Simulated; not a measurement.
# CHOSi: results and run times by method

CHOSi has 4 atoms, and is taken here with a charge of +1 and with spin multiplicity 1. A run at the CCSD(T)/def2-TZVPP level (118 basis functions) took 3.3 s, on 2 threads of an Arm Neoverse V1. Every run below took under ten seconds.

Neighbour distances: Si–O 2.12 Å, C–O 1.14 Å, Si–H 1.51 Å. Single points, computed with an electronic-structure code. Settings: def2-TZVPP (118 functions). Each one ran with 2 threads of an Arm Neoverse V1.
- PBE-D4: 0.80 s; energy −402.80067 hartree
- r²SCAN-D4: 1.8 s; energy −402.97766 hartree
- B3LYP-D4: 1.0 s; energy −403.10485 hartree
- PBE0-D4: 1.0 s; energy −402.82253 hartree, HOMO–LUMO gap 4.64 eV
- ωB97M-V: 3.3 s; energy −403.04177 hartree
- CCSD(T) (7 frozen orbitals): 3.3 s; energy −402.42989 hartree, correlation energy −0.46954 hartree

With matching settings and hardware, ωB97M-V took about 1.8 times as long as r²SCAN-D4, and CCSD(T) about 1.8 times.

The CCSD(T) run was launched with `dft run in.yaml --threads 2 --pin off --events-out ev --progress --plain --max-ram 4352MiB`.

Times are wall-clock times, each measured once on a shared host, where other jobs can slow it. The program was a development build of December 2026, and later builds may differ in speed. Unless noted, its times include a search for a lower state from other starts. The results hold for the settings shown, and need not be converged.
